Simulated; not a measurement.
# How long does CCSD(T) take for AlGeNH4?

AlGeNH4 has 7 atoms, and is taken here as neutral and with spin multiplicity 1. A run at the CCSD(T)/def2-TZVPP level (177 basis functions) took 18 s, on 2 threads of an Intel Xeon 6975P-C (Granite Rapids). Every run below took under a minute.

Neighbour distances: Ge–N 1.84 Å, Al–N 1.80 Å, Ge–H 1.54 Å, N–H 1.01 Å. Single points, run with an electronic-structure code. Settings: def2-TZVPP (177 functions). Each run used 2 threads of an Intel Xeon 6975P-C (Granite Rapids).

| Method | Energy (hartree) | Correlation energy (hartree) | HOMO–LUMO gap (eV) | Wall time | Notes |
| --- | --- | --- | --- | --- | --- |
| PBE-D4 | −2376.11368 | – | – | 1.2 s |  |
| r²SCAN-D4 | −2376.56225 | – | – | 2.7 s |  |
| B3LYP-D4 | −2376.71806 | – | – | 1.9 s |  |
| PBE0-D4 | −2376.19373 | – | 4.94 | 2.3 s |  |
| ωB97M-V | −2376.47653 | – | – | 5.5 s |  |
| CCSD(T) | −2374.69524 | −0.58143 | – | 18 s | 15 frozen orbitals |

At the same numerical settings on the same kind of machine, r²SCAN-D4 took about 2.3 times as long as PBE-D4, ωB97M-V about 4.6 times and CCSD(T) about 15 times.

The CCSD(T) run was launched with `dft run in.yaml --threads 2 --pin off --events-out ev --progress --plain --max-ram 4352MiB`.

Times are wall-clock times, each measured once on a host shared with other jobs, which makes it rough. The program was a development build of December 2026, and later builds may differ in speed. Unless noted, its times include a search for a lower state from other starts. The results hold for the settings shown, and need not be converged.
